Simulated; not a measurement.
C5H7BSe: results and run times by method

C5H7BSe has 14 atoms, and is taken here as neutral and with spin multiplicity 1. A run at the CCSD(T)/def2-SVP level (151 basis functions) finished in 47 s, on 4 threads of an Arm Neoverse V1.

Neighbour distances include: C–Se 1.88 to 1.91 Å, C–C 1.34 to 1.52 Å, B–C 1.57 to 1.96 Å, C–H 1.09 to 1.10 Å. Single points, computed with an electronic-structure code. Each run used 4 threads of an Arm Neoverse V1.

Method   Basis                       Energy (hartree)  Correlation energy (hartree)  Wall time  Notes
MP2      def2-TZVPP (332 functions)  −2619.12818       −1.18763                      17 s       15 frozen orbitals
CCSD(T)  def2-SVP (151 functions)    −2618.48577       −1.08178                      47 s       15 frozen orbitals

No ratio is drawn from the two times, since the runs differ in settings.

Another geometry was used too. Neighbour distances include: C–Se 1.88 to 1.91 Å, C–C 1.33 to 1.51 Å, B–C 1.57 to 1.95 Å, C–H 1.08 to 1.09 Å. Single point, run with an electronic-structure code. Settings: def2-SVP (151 functions); no search from other starts. r²SCAN-D4 took 2.6 s on 4 threads of an Arm Neoverse V1. Result: energy −2620.48542 hartree.

The CCSD(T)/def2-SVP run was launched with:
    dft run input.yaml --threads 4 --pin off --max-ram 7830MiB --events-out events.jsonl --progress --plain --runs-dir runs

Times are wall-clock times, each measured once on a shared host, where other jobs can slow it. The times of the program are those of a development build of December 2026. Unless noted, its times include a search for a lower state from other starts. The results hold for the settings shown, and need not be converged.
